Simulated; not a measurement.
# How long does CCSD(T) take for C4H4S2Se?

C4H4S2Se (SMILES Sc1ccc(S)[se]1) has 11 atoms, and is taken here as neutral and with spin multiplicity 1. A run at the CCSD(T)/def2-SVP level (144 basis functions) took 84 s, on 2 threads of an Intel Xeon at 2.5 GHz (Skylake/Cascade Lake). Every run below took under five minutes.

Neighbour distances include: C–Se 1.88 Å, C–S 1.76 Å, C–C 1.38 to 1.42 Å, S–H 1.36 Å. Single points, computed with an electronic-structure code. Hardware for each run: 2 threads of an Intel Xeon at 2.5 GHz (Skylake/Cascade Lake).

| Method | Basis | Energy (hartree) | Correlation energy (hartree) | Wall time | Notes |
| --- | --- | --- | --- | --- | --- |
| MP2 | def2-TZVPP (312 functions) | −3350.00864 | −1.26287 | 45 s | 23 frozen orbitals |
| CCSD(T) | def2-SVP (144 functions) | −3349.10914 | −1.11058 | 84 s | 23 frozen orbitals |

No cost ratio is given, since the runs differ in settings.

Another geometry was used too. Neighbour distances include: C–Se 1.88 to 1.89 Å, C–S 1.76 Å, C–C 1.36 to 1.42 Å, S–H 1.33 Å. Single point, computed with an electronic-structure code. Settings: def2-SVP (144 functions); no search from other starts. r²SCAN-D4 took 6.3 s on 2 threads of an Intel Xeon at 2.5 GHz (Skylake/Cascade Lake). Result: energy −3351.94098 hartree, HOMO–LUMO gap 3.36 eV.

The CCSD(T)/def2-SVP run was launched with `dft run input.yaml --threads 2 --pin off --max-ram 5220MiB --events-out events.jsonl --progress --plain --runs-dir runs`.

Times are wall-clock times, each measured once on a host shared with other jobs, which makes it rough. The times of the program are those of a development build of December 2026. Unless noted, its times include a search for a lower state from other starts. The results hold for the settings shown, and need not be converged.
